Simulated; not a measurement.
# How long does r²SCAN take for C2HSe?

C2HSe has 4 atoms, and is taken here with a charge of −1 and with spin multiplicity 1. A run at the r²SCAN-D4/def2-SVPD level (89 basis functions) needed 4.2 s, on 2 threads of an AMD EPYC (Zen 3). Every run below took under ten seconds.

Neighbour distances: C–C 1.19 Å, Se–H 1.63 Å, C–H 1.17 Å. Single points, run with an electronic-structure code. Each run used 2 threads of an AMD EPYC (Zen 3).

| Method | Basis | Energy (hartree) | Wall time | Notes |
| --- | --- | --- | --- | --- |
| r²SCAN-D4 | def2-SVPD (89 functions) | −2477.78430 | 4.2 s | no search from other starts |
| HF | STO-3G (29 functions) | −2448.53436 | 0.68 s |  |

No ratio is drawn from the two times, since the runs differ in settings.

The r²SCAN-D4/def2-SVPD run was launched with `dft run input.yaml --threads 2 --pin off --max-ram 4350MiB --events-out events.jsonl --progress --plain --runs-dir runs`.

Each time is the wall time of a single run on a host shared with other jobs, which makes it rough. The times of the program are those of a development build of December 2026. Unless noted, its times include a search for a lower state from other starts. Results belong to these settings; their convergence is not shown here.
